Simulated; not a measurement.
# CuIn15P16: results and run times by method

The system is a supercell of composition CuIn15P16 with a charge of −1 per cell. A run at the HSE06 level (32 atoms, 1×1×1 shifted k mesh) finished in 42 s, on one NVIDIA H100 GPU and 2 threads of an AMD EPYC 7R13 (Zen 3), building on an earlier run. Every run below took under a minute.

Cell: 32 atoms, edges of 10.233 Å, angles of 109.5°, 25.78 Å³ per atom. Single points with forces, computed with an electronic-structure code. Settings: a 1×1×1 shifted k mesh; spin-polarised; total moment held. Each run used one NVIDIA H100 GPU and 2 threads of an AMD EPYC 7R13 (Zen 3).

| Method | Basis | Gap (eV) | Largest force (eV/Å) | Net moment (μB) | Wall time | Notes |
| --- | --- | --- | --- | --- | --- | --- |
| PBE | PAW (an earlier set), 550 eV | 0.11 | 0.018 | 1.00 | 5.3 s |  |
| r²SCAN | PAW (an earlier set), 500 eV | 0.22 | 0.114 | 1.00 | 4.5 s |  |
| HSE06 | PAW (an earlier set), 420 eV | – | 0.332 | – | 42 s | started from an earlier run; also populations, field gradients and analysis of states |

No ratio to PBE is drawn for r²SCAN or HSE06, since the runs differ in settings. At one k point in this cell, the results of HSE06 may be off.

Times are wall-clock times, each measured once on a shared host, where other jobs can slow it. Other jobs may have used the GPU too. The program was a development build of December 2026, and later builds may differ in speed. With spin, its times can include a search for a lower state. Gaps lie between the cell's highest filled and lowest empty level on the k mesh. The 1×1×1 mesh is coarse, and a denser one would cost more. Results belong to these settings; their convergence is not shown here.
